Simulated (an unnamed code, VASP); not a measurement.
# How long does HSE06 take for LiBH4?

The system is a crystal of composition LiBH4. A run at the HSE06 level (12 atoms, 6×6×2 k mesh) needed 72 s in the unnamed code, on 4 threads of an Intel Xeon at 2.7 GHz.

Cell: 12 atoms, space group P6_3mc, edges of 4.171, 4.171 and 7.085 Å, angles of 90°, 90° and 120°, 8.90 Å³ per atom. Single points with forces, stress and bands on a path, run with the unnamed code. Settings: no spin polarisation. Each run used 4 threads of an Intel Xeon at 2.7 GHz.
- PBE (plane waves to 420 eV with PAW; 12×12×4 mesh): 6.1 s; gap 6.89 eV, pressure 1.2 GPa, largest force 0.114 eV/Å
- r²SCAN (plane waves to 500 eV with PAW; 12×12×4 mesh): 9.4 s; gap 7.33 eV, pressure 0.2 GPa, largest force 0.033 eV/Å
- HSE06 (plane waves to 420 eV with PAW; 6×6×2 mesh): 72 s; gap 8.20 eV, pressure 0.5 GPa, largest force 0.034 eV/Å
- PBE0 (plane waves to 420 eV with PAW; 6×6×2 mesh; also fields on a grid): 73 s; gap 8.95 eV, pressure 0.5 GPa, largest force 0.034 eV/Å

No ratio to PBE is drawn for r²SCAN, HSE06 or PBE0, since the runs differ in settings.

Starting cell: 12 atoms, space group P6_3mc, edges of 4.144, 4.144 and 7.210 Å, angles of 90°, 90° and 120°, 8.93 Å³ per atom. Relaxation of cell and atoms, computed with VASP 6.6.1. Settings: plane waves to 830 eV with PAW (B, H, Li_sv); a 6×6×4 k mesh; no spin polarisation. r²SCAN+rVV10 result: relaxed volume 8.88 Å³/atom, gap 7.22 eV.

r²SCAN+rVV10 includes a first relaxation with PBE.

The HSE06 run was launched with `dft run input.yaml --threads 4 --pin off --max-ram 7372MiB --backend cpu --events-out ev --progress --plain --runs-dir out`.

Times are wall-clock times, each measured once on a shared host, where other jobs can slow it. The unnamed code was a development build of December 2026, and later builds may differ in speed. Gaps are read on the k mesh, which can miss the band edges. The results hold for the settings shown, and need not be converged.
